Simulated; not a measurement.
# The cost of calculations on C2H2Te

C2H2Te has 5 atoms, and is taken here as neutral and with spin multiplicity 1. A run at the r²SCAN-D4/def2-SVP level (64 basis functions) needed 1.1 s, on 1 thread of an Intel Xeon Platinum 8488C (Sapphire Rapids). Every run below took under ten seconds.

Neighbour distances: C–Te 2.19 to 2.23 Å, C–C 1.29 Å, Te–H 1.65 Å, C–H 1.07 Å. Single points, computed with an electronic-structure code. Hardware for each run: 1 thread of an Intel Xeon Platinum 8488C (Sapphire Rapids).
- r²SCAN-D4 (def2-SVP, 64 functions; no search from other starts; core potential): 1.1 s; energy −345.28277 hartree
- HF (STO-3G, 39 functions): 0.38 s; energy −6622.92628 hartree

No ratio is drawn from the two times, since the runs differ in settings.

The r²SCAN-D4/def2-SVP run was launched with `dft run input.yaml --threads 1 --pin off --max-ram 2610MiB --events-out events.jsonl --progress --plain --runs-dir runs`.

Times are wall-clock times, each measured once on a shared host, where other jobs can slow it. The times of the program are those of a development build of December 2026. Unless noted, its times include a search for a lower state from other starts. Results belong to these settings; their convergence is not shown here.
